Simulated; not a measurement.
# C4H7FO at 2 levels of theory: results, times and hardware

C4H7FO (SMILES FC1CCCO1) has 13 atoms, and is taken here as neutral and with spin multiplicity 3, which need not be its ground state. A run at the PBE0/def2-SVPD level (182 basis functions) finished in 16 s, on 2 threads of an Intel Xeon at 2.7 GHz. Every run below took under a minute.

Neighbour distances: C–F 1.40 Å, C–O 1.38 to 1.44 Å, C–C 1.52 to 1.53 Å, C–H 1.10 Å. Single point, computed with an electronic-structure code. Settings: def2-SVPD (182 functions); unrestricted. PBE0 took 16 s on 2 threads of an Intel Xeon at 2.7 GHz. Result: energy −330.83763 hartree.

Another geometry was used too. Neighbour distances: C–F 1.39 Å, C–O 1.37 to 1.43 Å, C–C 1.53 Å, C–H 1.09 to 1.10 Å. Single point, run with an electronic-structure code. Settings: def2-SVP (119 functions); unrestricted; no search from other starts. r²SCAN-D4 took 4.5 s on 2 threads of an Intel Xeon at 2.7 GHz. Result: energy −330.97660 hartree.

The PBE0/def2-SVPD run was launched with `dft run input.yaml --threads 2 --pin off --max-ram 4350MiB --events-out events.jsonl --progress --plain --runs-dir runs`.

Each time is the wall time of a single run on a host shared with other jobs, which makes it rough. The times of the program are those of a development build of December 2026. Unless noted, its times include a search for a lower state from other starts. The results hold for the settings shown, and need not be converged.
